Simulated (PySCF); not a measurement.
# CH3BF4Si at 2 levels of theory: results, times and hardware

CH3BF4Si (SMILES FB(F)[SiH2]C(F)F) has 10 atoms, and is taken here as neutral and with spin multiplicity 1. An NMR calculation at the PBE0/pcSseg-1 level (141 basis functions) needed 11 s in PySCF, on 1 thread of an Arm Neoverse V2. Every run below took under a minute.

Neighbour distances include: Si–C 1.92 Å, B–Si 2.03 Å, C–F 1.36 Å, B–F 1.32 Å. NMR calculations, run with PySCF 2.14.0 (with in-house routines). Settings: density fitting. Each one ran with 1 thread of an Arm Neoverse V2.
- KT3 (pcSseg-2, 301 functions): 47 s; mean C shielding 54.7 ppm, mean H shielding 26.60 ppm, HOMO–LUMO gap 5.07 eV
- PBE0 (pcSseg-1, 141 functions; continuum solvent, dimethylsulfoxide): 11 s; mean C shielding 60.1 ppm, mean H shielding 26.42 ppm, HOMO–LUMO gap 7.45 eV

No cost ratio is given, since the runs differ in settings.

Times are wall-clock times, each measured once on a shared host, where other jobs can slow it. Results belong to these settings; their convergence is not shown here.
